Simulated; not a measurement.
# How long does CCSD(T) take for C2H4F2O2Si?

C2H4F2O2Si (SMILES COC(=O)[SiH](F)F) has 11 atoms, and is taken here as neutral and with spin multiplicity 1. A run at the CCSD(T)/def2-SVP level (122 basis functions) took 30 s, on 2 threads of an Intel Xeon at 2.7 GHz. Every run below took under a minute.

Neighbour distances include: Si–F 1.61 Å, Si–C 1.91 Å, C–O 1.21 to 1.43 Å, Si–H 1.47 Å. Single points, computed with an electronic-structure code. Hardware for each run: 2 threads of an Intel Xeon at 2.7 GHz.

| Method | Basis | Energy (hartree) | Correlation energy (hartree) | Wall time | Notes |
| --- | --- | --- | --- | --- | --- |
| MP2 | def2-TZVPP (284 functions) | −717.34049 | −1.40196 | 11 s | 11 frozen orbitals |
| CCSD(T) | def2-SVP (122 functions) | −716.44820 | −1.15333 | 30 s | 11 frozen orbitals |

No ratio is drawn from the two times, since the runs differ in settings.

Another geometry was used too. Neighbour distances include: Si–F 1.60 Å, Si–C 1.92 Å, C–O 1.21 to 1.42 Å, Si–H 1.44 Å. Single point, run with an electronic-structure code. Settings: def2-SVP (122 functions); no search from other starts. r²SCAN-D4 took 2.6 s on 2 threads of an Intel Xeon at 2.7 GHz. Result: energy −717.71458 hartree.

The CCSD(T)/def2-SVP run was launched with `dft run input.yaml --threads 2 --pin off --max-ram 4350MiB --events-out events.jsonl --progress --plain --runs-dir runs`.

Each time is the wall time of a single run on a shared host, where other jobs can slow it. The times of the program are those of a development build of December 2026. Unless noted, its times include a search for a lower state from other starts. Results belong to these settings; their convergence is not shown here.
